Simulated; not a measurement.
Hf2Bi3O2 at 2 levels of theory: results, times and hardware

The system is a crystal of composition Hf2Bi3O2. A run at the r²SCAN level (7 atoms, 6×6×4 k mesh) finished in 68 s, on 1 thread of an Arm Neoverse V1. Every run below took under five minutes.

Starting cell: 7 atoms, space group P-6m2, edges of 4.977, 4.977 and 7.432 Å, angles of 90°, 90° and 120°, 22.78 Å³ per atom. Relaxation of cell and atoms, run with an electronic-structure code. Settings: plane waves to 420 eV with PAW; a 4×4×2 k mesh; no spin polarisation. PBE took 87 s on 1 thread of an Arm Neoverse V1. Result: relaxed volume 29.67 Å³/atom, no gap.

Another cell: 7 atoms, space group P-6m2, edges of 5.538, 5.538 and 7.865 Å, angles of 90°, 90° and 120°, 29.84 Å³ per atom. Single point with forces and stress, run with an electronic-structure code. Settings: plane waves to 500 eV with PAW; a 6×6×4 k mesh; no spin polarisation. r²SCAN took 68 s on 1 thread of an Arm Neoverse V1. Result: no gap, pressure −1.7 GPa, largest force 0.029 eV/Å.

The r²SCAN run was launched with:
    dft run input.yaml --threads 1 --pin off --max-ram 2560MiB --backend cpu --events-out ev --progress --plain --runs-dir out

Each time is the wall time of a single run on a host shared with other jobs, which makes it rough. The times of the program are those of a development build of December 2026. The results hold for the settings shown, and need not be converged.
